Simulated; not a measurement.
C4H6O3S at 2 levels of theory: results, times and hardware

C4H6O3S (SMILES C=C1OCCS1(=O)=O) has 14 atoms, and is taken here as neutral and with spin multiplicity 1. A run at the r²SCAN-D4/def2-SVP level (146 basis functions) took 2.5 s, on 4 threads of an Arm Neoverse V1. Every run below took under ten seconds.

Neighbour distances include: S–O 1.43 to 1.44 Å, C–S 1.81 to 1.83 Å, C–O 1.34 to 1.43 Å, C–C 1.32 to 1.51 Å. Single points, computed with an electronic-structure code. Each run used 4 threads of an Arm Neoverse V1.

Method     Basis                     Energy (hartree)  Wall time  Notes
r²SCAN-D4  def2-SVP (146 functions)  −779.15084        2.5 s      no search from other starts
HF         STO-3G (50 functions)     −767.38994        0.22 s

No cost ratio is given, since the runs differ in settings.

The r²SCAN-D4/def2-SVP run was launched with:
    dft run input.yaml --threads 4 --pin off --max-ram 7830MiB --events-out events.jsonl --progress --plain --runs-dir runs

Each time is the wall time of a single run on a shared host, where other jobs can slow it. The program was a development build of December 2026, and later builds may differ in speed. Unless noted, its times include a search for a lower state from other starts. The results hold for the settings shown, and need not be converged.
